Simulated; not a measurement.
# How long does CCSD(T) take for WH2O4?

WH2O4 has 7 atoms, and is taken here as neutral and with spin multiplicity 3, which need not be its ground state. A run at the CCSD(T)/def2-SVP level (98 basis functions) finished in 64 s, on 2 threads of an Intel Xeon Platinum 8259CL (Cascade Lake). Every run below took under five minutes.

Neighbour distances: W–O 1.73 to 1.90 Å, O–H 0.97 Å. Single points, run with an electronic-structure code. Settings: def2-TZVP (176 functions); unrestricted; no search from other starts; core potential. Hardware for each run: 4 threads of an Arm Neoverse V1.

| Method | Energy (hartree) | Wall time | Notes |
| --- | --- | --- | --- |
| PBE-D4 | −369.12340 | 3.6 s | started from an earlier run |
| r²SCAN-D4 | −369.27336 | 8.0 s | started from an earlier run |
| PBE0-D4 | −369.03824 | 11 s |  |

No ratio to PBE-D4 is drawn for r²SCAN-D4 or PBE0-D4, because of different settings or a start from an earlier run.

Another geometry was used too. Neighbour distances: W–O 1.79 to 1.88 Å, O–H 0.96 Å. Single points, run with an electronic-structure code. Settings: unrestricted; core potential. Each one ran with 2 threads of an Intel Xeon Platinum 8259CL (Cascade Lake).

| Method | Basis | Energy (hartree) | Correlation energy (hartree) | Wall time | Notes |
| --- | --- | --- | --- | --- | --- |
| MP2 | def2-TZVPP (208 functions) | −368.57057 | −1.35196 | 35 s | 4 frozen orbitals |
| CCSD(T) | def2-SVP (98 functions) | −367.88094 | −1.07943 | 64 s | 4 frozen orbitals |

No cost ratio is given, since the runs differ in settings. ⟨S²⟩ of the unrestricted determinant reaches 2.32, against 2.00 for a pure spin state.

The CCSD(T)/def2-SVP run was launched with `dft run input.yaml --threads 2 --pin off --max-ram 5220MiB --events-out events.jsonl --progress --plain --runs-dir runs`.

Each time is the wall time of a single run on a shared host, where other jobs can slow it. The program was a development build of December 2026, and later builds may differ in speed. Unless noted, its times include a search for a lower state from other starts. The results hold for the settings shown, and need not be converged.
